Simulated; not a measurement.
# Timings for AlSiNHO: HF and r²SCAN

AlSiNHO (SMILES O=[SiH][N][Al]) has 5 atoms, and is taken here as neutral and with spin multiplicity 2. A run at the r²SCAN-D4/def2-SVP level (69 basis functions) needed 5.4 s, on 1 thread of an Intel Xeon at 2.5 GHz (Skylake/Cascade Lake). Every run below took under ten seconds.

Neighbour distances: Si–O 1.51 Å, Si–N 1.70 Å, Al–N 1.72 Å, Si–H 1.46 Å. Single points, computed with an electronic-structure code. Settings: unrestricted. Each one ran with 1 thread of an Intel Xeon at 2.5 GHz (Skylake/Cascade Lake).
- r²SCAN-D4 (def2-SVP, 69 functions; no search from other starts): 5.4 s; energy −662.08301 hartree
- HF (STO-3G, 29 functions): 5.4 s; energy −652.67891 hartree

No ratio is drawn from the two times, since the runs differ in settings. ⟨S²⟩ of the unrestricted determinant reaches 1.20, against 0.75 for a pure spin state.

The r²SCAN-D4/def2-SVP run was launched with `dft run input.yaml --threads 1 --pin off --max-ram 2610MiB --events-out events.jsonl --progress --plain --runs-dir runs`.

Each time is the wall time of a single run on a host shared with other jobs, which makes it rough. The times of the program are those of a development build of December 2026. Unless noted, its times include a search for a lower state from other starts. The results hold for the settings shown, and need not be converged.
